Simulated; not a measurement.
GeSi4H12O4: results and run times by method

GeSi4H12O4 (SMILES [SiH3][O][Ge]([O][SiH3])([O][SiH3])[O][SiH3]) has 21 atoms, and is taken here as neutral and with spin multiplicity 1. A run at the CCSD(T)/def2-TZVPP level (508 basis functions) took 2.8 min, on one NVIDIA H100 GPU and 4 threads of an AMD EPYC 7R13 (Zen 3). Every run below took under five minutes.

Neighbour distances: Ge–O 1.74 Å, Si–O 1.65 Å, Si–H 1.48 to 1.49 Å. Single points, computed with an electronic-structure code. Each one ran with one NVIDIA H100 GPU and 4 threads of an AMD EPYC 7R13 (Zen 3).

Method     Basis                       Energy (hartree)  Correlation energy (hartree)  HOMO–LUMO gap (eV)  Wall time  Notes
LDA        def2-TZVPP (508 functions)  −3533.48669       –                             5.34                7.5 s
revPBE-D4  def2-TZVPP (508 functions)  −3543.04418       –                             5.68                7.5 s
B97M-V     def2-TZVPP (508 functions)  −3542.75456       –                             6.20                15 s
r²SCAN-D4  def2-TZVPP (508 functions)  −3543.27165       –                             6.30                14 s       also forces
HSE06-D4   def2-TZVPP (508 functions)  −3542.41544       –                             7.22                16 s
LC-ωPBE    def2-TZVPP (508 functions)  −3542.71429       –                             13.02               15 s
PBE0-D4    def2-TZVPP (508 functions)  −3542.45644       –                             8.00                14 s
B2PLYP     def2-TZVPP (508 functions)  −3542.49034       –                             –                   14 s       33 frozen orbitals
MP2        def2-QZVPP (957 functions)  −3540.18350       −2.05366                      –                   22 s       33 frozen orbitals
RPA@PBE    def2-TZVPP (508 functions)  −3540.66006       −2.78302                      –                   15 s       33 frozen orbitals
CCSD(T)    def2-TZVPP (508 functions)  −3539.84928       −1.81536                      –                   2.8 min    33 frozen orbitals

No ratio to LDA/def2-TZVPP is drawn for the higher levels, because of different settings or a GPU on a shared host.

The CCSD(T)/def2-TZVPP run was launched with:
    dft run in.yaml --threads 4 --pin off --events-out ev --progress --plain --max-ram 66560MiB --backend cuda --devices 0, --max-vram 37GiB

Times are wall-clock times, each measured once on a shared host, where other jobs can slow it. Other jobs may have used the GPU too. The times of the program are those of a development build of December 2026. Unless noted, its times include a search for a lower state from other starts. Results belong to these settings; their convergence is not shown here.
